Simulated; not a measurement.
# What PBE and HSE06 cost for EuZnGe

The system is a crystal of composition EuZnGe. A run at the HSE06 level (6 atoms, 6×6×4 k mesh) needed 3.9 min, on 4 threads of an Arm Neoverse V2, building on an earlier run. Every run below took under five minutes.

Cell: 6 atoms, space group P6_3/mmc, edges of 4.359, 4.359 and 8.769 Å, angles of 90°, 90° and 120°, 24.05 Å³ per atom. Single points with forces, stress and populations, run with an electronic-structure code. Settings: plane waves to 420 eV with PAW; a 6×6×4 k mesh. Each one ran with 4 threads of an Arm Neoverse V2.

| Method | Gap (eV) | Pressure (GPa) | Net moment (μB) | Wall time | Notes |
| --- | --- | --- | --- | --- | --- |
| PBE+U | none | −7.1 | – | 15 s | U = 6 eV on Eu; no spin polarisation |
| HSE06 | none | −0.2 | 14.08 | 3.9 min | spin-polarised; started from an earlier run; also fields on a grid |

No ratio is drawn from the two times, since the runs differ in settings.

The HSE06 run was launched with `dft run input.yaml --threads 4 --pin off --max-ram 7168MiB --backend cpu --events-out ev --progress --plain --runs-dir out`.

Times are wall-clock times, each measured once on a host shared with other jobs, which makes it rough. The program was a development build of December 2026, and later builds may differ in speed. With spin, its times can include a search for a lower state. Results belong to these settings; their convergence is not shown here.
